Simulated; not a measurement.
# Timings for B4Sb3As: PBE, HSE06 and more

The system is a crystal of composition B4Sb3As. A run at the HSE06 level (8 atoms, 4×4×4 k mesh) needed 6.1 min, on 4 threads of an Intel Xeon at 2.5 GHz (Skylake/Cascade Lake). Every run below took under ten minutes.

Cell: 8 atoms, space group I-42m, edges of 6.284 Å, angles of 131.8°, 131.8° and 70.6°, 16.90 Å³ per atom. Single points with forces, stress and bands on a path, computed with an electronic-structure code. Settings: no spin polarisation. Each one ran with 4 threads of an Intel Xeon at 2.5 GHz (Skylake/Cascade Lake).

| Method | Basis | k mesh | Gap (eV) | Pressure (GPa) | Largest force (eV/Å) | Wall time | Notes |
| --- | --- | --- | --- | --- | --- | --- | --- |
| PBE | PAW, 420 eV | 8×8×8 | 0.82 | 1.5 | 0.014 | 28 s | also fields on a grid |
| r²SCAN | PAW, 500 eV | 8×8×8 | 0.94 | 0.0 | 0.002 | 35 s |  |
| HSE06 | PAW, 420 eV | 4×4×4 | 1.36 | −1.4 | 0.028 | 6.1 min |  |
| PBE0 | PAW, 420 eV | 4×4×4 | 2.01 | −1.5 | 0.033 | 6.0 min |  |

No ratio to PBE is drawn for r²SCAN, HSE06 or PBE0, since the runs differ in settings.

Starting cell: 8 atoms, space group I-42m, edges of 6.312 Å, angles of 131.8°, 131.8° and 70.6°, 17.13 Å³ per atom. Relaxation of cell and atoms, computed with an electronic-structure code. Further output: fields on a grid. Settings: plane waves to 500 eV with PAW; a 6×6×6 k mesh; no spin polarisation. r²SCAN took 80 s on 4 threads of an Intel Xeon at 2.5 GHz (Skylake/Cascade Lake). Result: relaxed volume 16.90 Å³/atom, gap 0.94 eV.

The HSE06 run was launched with `dft run input.yaml --threads 4 --pin off --max-ram 6451MiB --backend cpu --events-out ev --progress --plain --runs-dir out`.

Times are wall-clock times, each measured once on a shared host, where other jobs can slow it. The times of the program are those of a development build of December 2026. Gaps are read on the k mesh, which can miss the band edges. Results belong to these settings; their convergence is not shown here.
